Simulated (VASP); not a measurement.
# Timings for Ho2SeO2: PBE, r²SCAN and more

The system is a crystal of composition Ho2SeO2. A run at the r²SCAN+U level (5 atoms, 6×6×3 k mesh) took 46 min in VASP, with 1 MPI rank on an Intel Xeon.

Cell: 5 atoms, space group P-3m1, edges of 3.861, 3.861 and 6.577 Å, angles of 90°, 90° and 120°, 16.98 Å³ per atom. Single points with forces and stress, run with VASP 6.6.1. Settings: a 6×6×3 k mesh.
- LDA+U (plane waves to 600 eV with PAW (Ho, O, Se); U = 8 eV on Ho; no spin polarisation; also fields on a grid): 10 min with 1 MPI rank on an Intel Xeon; gap 0.72 eV, pressure −6.6 GPa, largest force 1.431 eV/Å
- PBE+U (plane waves to 600 eV with PAW (Ho, O, Se); U = 4 eV on Ho; spin-polarised; also populations and fields on a grid): 27 min with 1 MPI rank on an Intel Xeon Platinum 8375C (Ice Lake); gap 1.99 eV, pressure 2.0 GPa, largest force 1.227 eV/Å, net moment 8.00 μB
- r²SCAN+U (plane waves to 800 eV with PAW (Ho, O, Se); U = 1 eV on Ho; spin-polarised; also populations): 46 min with 1 MPI rank on an Intel Xeon; gap 2.24 eV, pressure −0.2 GPa, largest force 1.386 eV/Å, net moment 0.00 μB

No ratio to PBE+U is drawn for r²SCAN+U, since the runs differ in hardware and settings. The forces show that the atoms are well away from equilibrium. The time of r²SCAN+U includes a first step with PBE, which took 25 min.

Each step of the r²SCAN+U run was launched with `mpirun -np 1 vasp_std > vasp.out`.

Times are wall-clock times, each measured once on a host shared with other jobs, which makes it rough. Gaps are read on the k mesh, which can miss the band edges. Some runs may not have reached the lowest state. The results hold for the settings shown, and need not be converged.
